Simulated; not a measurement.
# CH4BeSi at 2 levels of theory: results, times and hardware

CH4BeSi has 7 atoms, and is taken here as neutral and with spin multiplicity 1. A run at the r²SCAN-D4/def2-SVP level (61 basis functions) took 2.5 s, on 1 thread of an Intel Xeon at 2.5 GHz (Skylake/Cascade Lake).

Neighbour distances include: Si–C 1.76 Å, Be–Si 2.33 Å, Be–C 2.08 Å, C–H 1.08 Å. Single points, run with an electronic-structure code. Hardware for each run: 1 thread of an Intel Xeon at 2.5 GHz (Skylake/Cascade Lake).
- r²SCAN-D4 (def2-SVP, 61 functions; no search from other starts): 2.5 s; energy −344.41524 hartree
- HF (STO-3G, 23 functions): 0.29 s; energy −339.66053 hartree

No cost ratio is given, since the runs differ in settings.

The r²SCAN-D4/def2-SVP run was launched with `dft run input.yaml --threads 1 --pin off --max-ram 2610MiB --events-out events.jsonl --progress --plain --runs-dir runs`.

Times are wall-clock times, each measured once on a host shared with other jobs, which makes it rough. The times of the program are those of a development build of December 2026. Unless noted, its times include a search for a lower state from other starts. The results hold for the settings shown, and need not be converged.
